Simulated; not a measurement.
# The cost of calculations on GaH3

GaH3 has 4 atoms, and is taken here as neutral and with spin multiplicity 3, which need not be its ground state. A run at the CCSDT(Q)/aug-cc-pVDZ level (63 basis functions) finished in 21 s, on 1 thread of an Arm Neoverse V2.

Neighbour distances: Ga–H 1.53 Å. No bond of normal length joins GaH2 and H, which come within 2.07 Å. Single points, computed with an electronic-structure code. Each run used 1 thread of an Arm Neoverse V2.

| Method | Basis | Energy (hartree) | Correlation energy (hartree) | Wall time | Notes |
| --- | --- | --- | --- | --- | --- |
| PBE | aug-cc-pVDZ (63 functions) | −1926.13607 | – | 1.6 s | unrestricted |
| B97M-V | aug-cc-pVDZ (63 functions) | −1926.05656 | – | 7.5 s | unrestricted |
| r²SCAN | aug-cc-pVDZ (63 functions) | −1926.42303 | – | 3.5 s | unrestricted |
| HF | aug-cc-pVDZ (63 functions) | −1924.79097 | – | 0.93 s | unrestricted |
| B3LYP | aug-cc-pVDZ (63 functions) | −1926.48874 | – | 2.3 s | unrestricted |
| PBE0 | aug-cc-pVDZ (63 functions) | −1926.17815 | – | 2.3 s | unrestricted |
| ωB97M-V | aug-cc-pVDZ (63 functions) | −1926.30796 | – | 9.0 s | unrestricted |
| B2PLYP | aug-cc-pVDZ (63 functions) | −1926.00552 | – | 2.9 s | 14 frozen orbitals; unrestricted |
| MP2 | aug-cc-pVDZ (63 functions) | −1924.85549 | −0.06452 | 1.7 s | 14 frozen orbitals; unrestricted |
| RPA@PBE | aug-cc-pVDZ (63 functions) | −1924.93785 | −0.17317 | 3.0 s | 14 frozen orbitals; unrestricted |
| FIC-NEVPT4(SD)(4,4) | STO-3G (21 functions) | −1902.66198 | – | 0.93 s | frozen core; restricted open-shell |
| CCSD(T) | aug-cc-pVDZ (63 functions) | −1924.87901 | −0.08805 | 2.7 s | 14 frozen orbitals; unrestricted |
| CCSDT | aug-cc-pVDZ (63 functions) | −1924.87953 | −0.09145 | 76 s | 14 frozen orbitals; restricted open-shell; also forces |
| CCSDT(Q) | aug-cc-pVDZ (63 functions) | −1924.87976 | −0.08879 | 21 s | 14 frozen orbitals; unrestricted |

No ratio to PBE/aug-cc-pVDZ is drawn for the higher levels, because of different settings or searches for a lower state. CCSDT(Q)/aug-cc-pVDZ lies 0.75 millihartree below CCSD(T)/aug-cc-pVDZ.

The CCSDT(Q)/aug-cc-pVDZ run was launched with `dft run in.yaml --threads 1 --pin off --events-out ev --progress --plain --max-ram 2393MiB`.

Each time is the wall time of a single run on a host shared with other jobs, which makes it rough. The times of the program are those of a development build of December 2026. Unless noted, its times include a search for a lower state from other starts. Results belong to these settings; their convergence is not shown here.
